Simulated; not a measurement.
# C6H20N4Si at 11 levels of theory: results, times and hardware

C6H20N4Si (SMILES CN(C)[Si](N)(N(C)C)N(C)C) has 31 atoms, and is taken here as neutral and with spin multiplicity 1. A run at the CCSD(T)/def2-TZVPP level (632 basis functions) took 89 s, on one NVIDIA H100 GPU and 11 threads of an AMD EPYC 7R13 (Zen 3). Every run below took under five minutes.

Neighbour distances: Si–N 1.72 to 1.73 Å, C–N 1.44 Å, N–H 1.01 Å, C–H 1.09 to 1.10 Å. Single points, run with an electronic-structure code. Each one ran with one NVIDIA H100 GPU and 11 threads of an AMD EPYC 7R13 (Zen 3).

| Method | Basis | Energy (hartree) | Correlation energy (hartree) | HOMO–LUMO gap (eV) | Dipole (D) | Wall time | Notes |
| --- | --- | --- | --- | --- | --- | --- | --- |
| LDA | def2-TZVPP (632 functions) | −744.24964 | – | 4.31 | – | 2.0 s |  |
| revPBE-D4 | def2-TZVPP (632 functions) | −749.33156 | – | 4.49 | – | 2.1 s |  |
| B97M-V | def2-TZVPP (632 functions) | −749.36198 | – | 4.90 | – | 3.1 s |  |
| r²SCAN-D4 | def2-TZVPP (632 functions) | −749.17201 | – | 5.27 | 0.63 | 2.7 s | also forces |
| BHLYP-D4 | def2-TZVPP (632 functions) | −749.21570 | – | 8.35 | – | 2.4 s |  |
| HSE06-D4 | def2-TZVPP (632 functions) | −748.78116 | – | 5.73 | – | 2.4 s |  |
| PBE0-D4 | def2-TZVPP (632 functions) | −748.81642 | – | 6.50 | – | 2.1 s |  |
| PBE-QIDH | def2-TZVPP (632 functions) | −748.65281 | – | – | – | 3.6 s | 15 frozen orbitals |
| MP2 | def2-QZVPP (1240 functions) | −748.05742 | −2.16902 | – | – | 7.0 s | 15 frozen orbitals |
| RPA@PBE | def2-TZVPP (632 functions) | −749.08303 | −3.34404 | – | – | 4.4 s | 15 frozen orbitals |
| CCSD(T) | def2-TZVPP (632 functions) | −748.07332 | −2.21645 | – | – | 89 s | 15 frozen orbitals |

No ratio to LDA/def2-TZVPP is drawn for the higher levels, because of different settings or a GPU on a shared host.

The CCSD(T)/def2-TZVPP run was launched with `dft run in.yaml --threads 11 --pin off --events-out ev --progress --plain --max-ram 120832MiB --backend cuda --devices 0, --max-vram 75GiB`.

Times are wall-clock times, each measured once on a shared host, where other jobs can slow it. The times of the program are those of a development build of December 2026. Unless noted, its times include a search for a lower state from other starts. The results hold for the settings shown, and need not be converged.
